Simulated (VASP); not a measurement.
What PBE and r²SCAN cost for AcFe2

The system is a crystal of composition AcFe2. A run at the r²SCAN level (3 atoms, 10×10×8 k mesh) took 17 min in VASP, with 1 MPI rank on an Intel Xeon.

Cell: 3 atoms, space group P6/mmm, edges of 4.033, 4.033 and 4.458 Å, angles of 90°, 90° and 120°, 20.94 Å³ per atom. Single points with forces, stress and populations, run with VASP 6.6.1. Settings: a 10×10×8 k mesh; spin-polarised. Each one ran with 1 MPI rank on an Intel Xeon.

Method  Basis                 Gap (eV)  Pressure (GPa)  Net moment (μB)  Wall time  Notes
PBE     PAW (Ac, Fe), 600 eV  none      −0.1            3.10             2.6 min
PBEsol  PAW (Ac, Fe), 600 eV  none      −4.6            3.10             2.8 min
r²SCAN  PAW (Ac, Fe), 800 eV  none      0.9             3.31             17 min     also fields on a grid

No ratio to PBE is drawn for r²SCAN, since the runs differ in settings. The time of r²SCAN includes a first step with PBE, which took 4.3 min.

Each step of the r²SCAN run was launched with:
    mpirun -np 1 vasp_std > vasp.out

Each time is the wall time of a single run on a host shared with other jobs, which makes it rough. Results belong to these settings; their convergence is not shown here.
